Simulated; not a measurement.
# Timings for PtSi35C36: PBEsol and HSE06

The system is a slab of composition PtSi35C36. A run at the HSE06 level (72 atoms, 1×1×1 k mesh) took 50 s, on one NVIDIA GB300 GPU and 8 threads of an Arm Neoverse V2.

Cell: 72 atoms, edges of 18.512, 18.512 and 15.000 Å, angles of 90°, 90° and 120°. Single point with forces, populations and analysis of states, computed with an electronic-structure code. Settings: plane waves to 420 eV with PAW; a 1×1×1 k mesh; no spin polarisation. HSE06 took 50 s on one NVIDIA GB300 GPU and 8 threads of an Arm Neoverse V2. Result: gap 2.02 eV, largest force 0.301 eV/Å.

Starting cell: 72 atoms, edges of 18.512, 18.512 and 15.000 Å, angles of 90°, 90° and 120°. Its atoms' positions may differ from those above. Relaxation of the atoms, run with an electronic-structure code. Further output: populations. Settings: plane waves to 420 eV with PAW; a 1×1×1 k mesh; no spin polarisation. PBEsol took 17 s on one NVIDIA GB300 GPU and 8 threads of an Arm Neoverse V2. Result: gap 1.09 eV.

The HSE06 run was launched with `dft run in.yaml --threads 8 --pin off --max-ram 118750MiB --runs-dir r --events-out ev --progress --plain --backend cuda --devices 0,`.

Times are wall-clock times, each measured once on a host shared with other jobs, which makes it rough. Other jobs may have used the GPU too. The program was a development build of December 2026, and later builds may differ in speed. Gaps lie between the cell's highest filled and lowest empty level on the k mesh. The results hold for the settings shown, and need not be converged.
